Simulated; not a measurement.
# The cost of calculations on C4H4OS

C4H4OS (SMILES Oc1cccs1) has 10 atoms, and is taken here as neutral and with spin multiplicity 3, which need not be its ground state. A run at the r²SCAN50/aug-pcseg-2 level (372 basis functions) took 2.0 min, on 4 threads of an Arm Neoverse N1. Every run below took under five minutes.

Neighbour distances include: C–S 1.72 Å, C–O 1.35 Å, C–C 1.36 to 1.42 Å, O–H 0.96 Å. Single point with forces, computed with an electronic-structure code. Settings: aug-pcseg-2 (372 functions); unrestricted. r²SCAN50 took 2.0 min on 4 threads of an Arm Neoverse N1. Result: energy −627.98281 hartree, dipole 2.52 D.

Another geometry was used too. Neighbour distances include: C–S 1.65 Å, C–O 1.29 Å, C–C 1.30 to 1.36 Å, O–H 0.92 Å. The geometry need not be a minimum. Single point, computed with an electronic-structure code. Settings: def2-mTZVPP (147 functions); unrestricted; no search from other starts. RPA@PBE (10 frozen orbitals) took 6.0 s on 4 threads of an Arm Neoverse N1. Result: energy −627.37780 hartree, correlation energy −1.36162 hartree.

The r²SCAN50/aug-pcseg-2 run was launched with `dft run in.yaml --threads 4 --pin off --events-out ev --progress --plain --max-ram 10444MiB`.

Each time is the wall time of a single run on a host shared with other jobs, which makes it rough. The times of the program are those of a development build of December 2026. Unless noted, its times include a search for a lower state from other starts. The results hold for the settings shown, and need not be converged.
